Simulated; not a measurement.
The cost of calculations on Bi3O3

Bi3O3 has 6 atoms, and is taken here with a charge of +1 and with spin multiplicity 1. A run at the CCSD(T)/def2-SVP level (120 basis functions) needed 33 s, on 4 threads of an Arm Neoverse V1, building on an earlier run. Every run below took under a minute.

Neighbour distances: Bi–Bi 2.96 to 3.52 Å, Bi–O 2.03 to 2.29 Å. Single points, run with an electronic-structure code. Settings: no search from other starts; core potential; started from an earlier run. Each run used 4 threads of an Arm Neoverse V1.

Method     Basis                      Energy (hartree)  Correlation energy (hartree)  HOMO–LUMO gap (eV)  Wall time  Notes
PBE-D4     def2-TZVP (243 functions)  −869.40479        –                             0.94                4.3 s      also forces
r²SCAN-D4  def2-TZVP (243 functions)  −869.71126        –                             1.22                8.0 s
B3LYP-D4   def2-TZVP (243 functions)  −869.73090        –                             2.08                6.5 s
HSE06-D4   def2-TZVP (243 functions)  −869.25935        –                             1.74                6.5 s
PBE0-D4    def2-TZVP (243 functions)  −869.27088        –                             2.47                7.5 s
MP2        def2-TZVP (243 functions)  −867.15959        −2.04122                      –                   9.0 s      15 frozen orbitals
CCSD(T)    def2-SVP (120 functions)   −865.75360        −0.96070                      –                   33 s       15 frozen orbitals

No ratio to PBE-D4/def2-TZVP is drawn for the higher levels, since the runs differ in settings.

The CCSD(T)/def2-SVP run was launched with:
    dft run in.yaml --threads 4 --pin off --events-out ev --progress --plain --max-ram 4787MiB

Times are wall-clock times, each measured once on a host shared with other jobs, which makes it rough. The program was a development build of December 2026, and later builds may differ in speed. The results hold for the settings shown, and need not be converged.
